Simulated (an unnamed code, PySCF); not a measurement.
# How long does CCSD(T) take for C4H3ClF4?

C4H3ClF4 (SMILES FC(=CC(F)(F)F)CCl) has 12 atoms, and is taken here as neutral and with spin multiplicity 1. A run at the CCSD(T)/def2-SVP level (145 basis functions) finished in 56 s in the unnamed code, on 4 threads of an Arm Neoverse V1.

Neighbour distances: C–Cl 1.79 Å, C–F 1.34 to 1.35 Å, C–C 1.33 to 1.50 Å, C–H 1.09 to 1.10 Å. Single points, computed with the unnamed code. Each run used 4 threads of an Arm Neoverse V1.
- MP2 (def2-TZVPP, 332 functions; 13 frozen orbitals): 11 s; energy −1012.51600 hartree, correlation energy −1.81248 hartree
- CCSD(T) (def2-SVP, 145 functions; 13 frozen orbitals): 56 s; energy −1011.34502 hartree, correlation energy −1.47279 hartree

No ratio is drawn from the two times, since the runs differ in settings.

Another geometry was used too. Neighbour distances: C–Cl 1.77 Å, C–F 1.34 Å, C–C 1.33 to 1.50 Å, C–H 1.08 to 1.09 Å. NMR calculation with field gradients and fields on a grid, computed with PySCF 2.14.0 (with in-house routines). Settings: pcSseg-1 (175 functions); density fitting; PBE0. Result: mean C shielding 71.2 ppm, mean H shielding 26.91 ppm, HOMO–LUMO gap 7.63 eV.

Another geometry was used too. Neighbour distances: C–Cl 1.80 Å, C–F 1.33 to 1.35 Å, C–C 1.33 to 1.50 Å, C–H 1.08 to 1.09 Å. Single point, run with the unnamed code. Settings: def2-SVP (145 functions); no search from other starts. r²SCAN-D4 took 2.1 s on 4 threads of an Arm Neoverse V1. Result: energy −1012.93496 hartree.

The CCSD(T)/def2-SVP run was launched with `dft run input.yaml --threads 4 --pin off --max-ram 7830MiB --events-out events.jsonl --progress --plain --runs-dir runs`.

Times are wall-clock times, each measured once on a host shared with other jobs, which makes it rough. The times of the unnamed code are those of a development build of December 2026. Unless noted, its times include a search for a lower state from other starts. The results hold for the settings shown, and need not be converged.
